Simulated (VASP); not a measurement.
# Timings for Cr2SiO4: PBE and r²SCAN

The system is a crystal of composition Cr2SiO4. A run at the r²SCAN level (14 atoms, 7×7×7 k mesh) needed 14 min in VASP, with 1 MPI rank on an AMD EPYC 9R45 (Zen 5).

Cell: 14 atoms, space group Fd-3m, edges of 5.891 Å, angles of 60°, 10.32 Å³ per atom. Single point with forces and stress, computed with VASP 6.6.1. Settings: plane waves to 520 eV with PAW (Cr_pv, O, Si); a 7×7×7 k mesh; no spin polarisation. r²SCAN took 14 min with 1 MPI rank on an AMD EPYC 9R45 (Zen 5). Result: no gap, pressure −23.6 GPa, largest force 0.027 eV/Å.

The time of r²SCAN includes a first step with PBE, which took 2.9 min.

Another cell: 14 atoms, space group Fd-3m, edges of 5.801 Å, angles of 60°, 9.86 Å³ per atom. Single point with forces and stress, run with VASP 6.6.1. Settings: plane waves to 600 eV with PAW (Cr_pv, O, Si); a 6×6×6 k mesh; no spin polarisation. PBE took 2.8 min with 1 MPI rank on an Intel Xeon. Result: no gap, pressure −12.9 GPa, largest force 0.553 eV/Å.

The forces show that the atoms are well away from equilibrium.

Each step of the r²SCAN run was launched with `mpirun -np 1 vasp_std > vasp.out`.

Times are wall-clock times, each measured once on a shared host, where other jobs can slow it. Results belong to these settings; their convergence is not shown here.
